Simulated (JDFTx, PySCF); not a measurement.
# CH3BClFO: results and run times by method

The system is CH3BClFO in a periodic box. A run at the G₀W₀@PBE0 level (8 atoms, 1×1×1 k mesh) took 24 s in PySCF, on 2 threads of an Arm Neoverse V1, building on an earlier run.

Cell: 8 atoms, edges of 12.000, 12.000 and 13.000 Å, angles of 90°. Single points, run with PySCF 2.14.0. Settings: Gaussian basis def2-svp (all-electron); a 1×1×1 k mesh; no spin polarisation; integrals read from an earlier run. Each one ran with 2 threads of an Arm Neoverse V1.
- RPA@PBE (9 frozen bands; time includes a second solve with a finite-size correction): 29 s; correlation energy −3.856 eV/atom
- G₀W₀@PBE0 (9 frozen bands): 24 s; gap 12.55 eV

No cost ratio is given, because of a start from an earlier run. The 12.55 eV of G₀W₀@PBE0 is a quasiparticle gap; its starting point has 8.47 eV.

Cell: 8 atoms, edges of 12.000, 12.000 and 13.000 Å, angles of 90°. Its atoms' positions may differ from those above. Single point with forces, run with JDFTx 1.7.0 (patched build). Settings: plane waves to 1143 eV with PseudoDojo-SR-LDA-0.4.1-standard with smoothed tails; a 1×1×1 k mesh; no spin polarisation; LDA. Result: largest force 0.558 eV/Å.

The forces show that the atoms are well away from equilibrium.

The G₀W₀@PBE0 run was launched with `OMP_NUM_THREADS=2 python -u run.py > log`.

Each time is the wall time of a single run on a host shared with other jobs, which makes it rough. Gaps lie between the cell's highest filled and lowest empty level on the k mesh. The results hold for the settings shown, and need not be converged.
